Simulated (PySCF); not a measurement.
# C9H18Si: results and run times by method

C9H18Si (SMILES C1CC(C2CCC[SiH2]C2)C1) has 28 atoms, and is taken here as neutral and with spin multiplicity 1. An NMR calculation at the B3LYP/pcSseg-1 level (267 basis functions) finished in 2.2 min in PySCF, on 1 thread of an Arm Neoverse N1.

Neighbour distances: Si–C 1.88 to 1.89 Å, C–C 1.52 to 1.54 Å, Si–H 1.50 Å, C–H 1.10 to 1.11 Å. NMR calculations, computed with PySCF 2.14.0 (with in-house routines). Settings: pcSseg-1 (267 functions); density fitting. Each one ran with 1 thread of an Arm Neoverse N1.
- B3LYP: 2.2 min; mean C shielding 149.6 ppm, mean H shielding 29.83 ppm, HOMO–LUMO gap 8.48 eV
- PBE0 (also field gradients): 2.3 min; mean C shielding 156.4 ppm, mean H shielding 29.71 ppm, HOMO–LUMO gap 8.95 eV

No cost ratio is given, since the runs differ in settings.

Times are wall-clock times, each measured once on a host shared with other jobs, which makes it rough. The results hold for the settings shown, and need not be converged.
